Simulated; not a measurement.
# How long does HSE06 take for RbSnBr3?

The system is a crystal of composition RbSnBr3. A run at the HSE06 level (5 atoms, 4×4×4 k mesh) needed 4.0 min, on 2 threads of an Arm Neoverse N1. Every run below took under five minutes.

Cell: 5 atoms, space group Pm-3m, edges of 5.820 Å, angles of 90°, 39.43 Å³ per atom. Single points with forces, stress and bands on a path, run with an electronic-structure code. Settings: a 4×4×4 k mesh; no spin polarisation. Each one ran with 2 threads of an Arm Neoverse N1.
- PBE (plane waves to 420 eV with PAW): 4.8 s; gap 0.46 eV, pressure 0.7 GPa
- r²SCAN (plane waves to 500 eV with PAW): 12 s; gap 0.64 eV, pressure 0.0 GPa
- HSE06 (plane waves to 420 eV with PAW): 4.0 min; gap 0.89 eV, pressure 0.3 GPa

No ratio to PBE is drawn for r²SCAN or HSE06, since the runs differ in settings. The gap is 0.43 eV wider with HSE06 than with PBE.

The HSE06 run was launched with `dft run input.yaml --threads 2 --pin off --max-ram 2211MiB --backend cpu --events-out ev --progress --plain --runs-dir out`.

Each time is the wall time of a single run on a host shared with other jobs, which makes it rough. The times of the program are those of a development build of December 2026. Gaps are read on the k mesh, which can miss the band edges. Results belong to these settings; their convergence is not shown here.
